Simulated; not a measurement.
What HF and r²SCAN cost for KSiPHS

KSiPHS (SMILES [H][K]12[Si]3[P]1[S]32) has 5 atoms, and is taken here as neutral and with spin multiplicity 2. A run at the r²SCAN-D4/def2-SVP level (83 basis functions) took 16 s, on 1 thread of an Intel Xeon at 2.5 GHz (Skylake/Cascade Lake). Every run below took under a minute.

Neighbour distances include: K–S 3.13 Å, K–P 3.16 Å, K–Si 3.25 Å, P–S 2.08 Å. Single points, run with an electronic-structure code. Settings: unrestricted. Hardware for each run: 1 thread of an Intel Xeon at 2.5 GHz (Skylake/Cascade Lake).

Method     Basis                    Energy (hartree)  Wall time  Notes
r²SCAN-D4  def2-SVP (83 functions)  −1628.98102       16 s       no search from other starts
HF         STO-3G (41 functions)    −1609.23676       7.2 s

No ratio is drawn from the two times, since the runs differ in settings. A busy host probably lengthened the run of HF/STO-3G.

The r²SCAN-D4/def2-SVP run was launched with:
    dft run input.yaml --threads 1 --pin off --max-ram 2610MiB --events-out events.jsonl --progress --plain --runs-dir runs

Times are wall-clock times, each measured once on a shared host, where other jobs can slow it. The program was a development build of December 2026, and later builds may differ in speed. Unless noted, its times include a search for a lower state from other starts. The results hold for the settings shown, and need not be converged.
